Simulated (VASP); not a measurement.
# How long does r²SCAN take for KMgP?

The system is a crystal of composition KMgP. A run at the r²SCAN level (6 atoms, 3×3×2 k mesh) took 1.8 min in VASP, with 1 MPI rank on an AMD EPYC 7R13 (Zen 3). Every run below took under five minutes.

Cell: 6 atoms, space group P4/nmm, edges of 4.449, 4.449 and 7.542 Å, angles of 90°, 24.88 Å³ per atom. Single points with forces and stress, computed with VASP 6.6.1. Settings: no spin polarisation. Hardware for each run: 1 MPI rank on an AMD EPYC 7R13 (Zen 3).

| Method | Basis | k mesh | Gap (eV) | Pressure (GPa) | Largest force (eV/Å) | Wall time | Notes |
| --- | --- | --- | --- | --- | --- | --- | --- |
| PBEsol | PAW (K_sv, Mg, P), 600 eV | 4×4×4 | 1.67 | −0.4 | 0.063 | 68 s |  |
| r²SCAN | PAW (K_sv, Mg, P), 580 eV | 3×3×2 | 2.31 | 0.0 | 0.087 | 1.8 min | also field gradients |

No cost ratio is given, since the runs differ in settings. The time of r²SCAN includes a first step with PBE, which took 22 s. A busy host probably lengthened the run of PBEsol.

Each step of the r²SCAN run was launched with `mpirun -np 1 vasp_std > vasp.out`.

Each time is the wall time of a single run on a shared host, where other jobs can slow it. Gaps are read on the k mesh, which can miss the band edges. The results hold for the settings shown, and need not be converged.
